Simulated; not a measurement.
# The cost of calculations on CH6GeO4

CH6GeO4 has 12 atoms, and is taken here with a charge of +1 and with spin multiplicity 2. A run at the PBE0/def2-SVPD level (198 basis functions) finished in 46 s, on 2 threads of an Arm Neoverse V2. Every run below took under a minute.

Neighbour distances: Ge–O 1.75 to 1.76 Å, C–O 1.41 Å, O–H 0.96 Å, C–H 1.10 Å. Single point, computed with an electronic-structure code. Settings: def2-SVPD (198 functions); unrestricted. PBE0 took 46 s on 2 threads of an Arm Neoverse V2. Result: energy −2418.20396 hartree.

Another geometry was used too. Neighbour distances: Ge–O 1.84 Å, C–O 1.49 Å, O–H 1.01 Å, C–H 1.15 Å. The geometry need not be a minimum. Single point, run with an electronic-structure code. Settings: def2-mTZVP (169 functions); restricted open-shell. RPBE-D3(BJ) took 11 s on 4 threads of an AMD EPYC 9R45 (Zen 5). Result: energy −2419.38818 hartree.

The PBE0/def2-SVPD run was launched with `dft run input.yaml --threads 2 --pin off --max-ram 6090MiB --events-out events.jsonl --progress --plain --runs-dir runs`.

Times are wall-clock times, each measured once on a shared host, where other jobs can slow it. The program was a development build of December 2026, and later builds may differ in speed. Unless noted, its times include a search for a lower state from other starts. The results hold for the settings shown, and need not be converged.
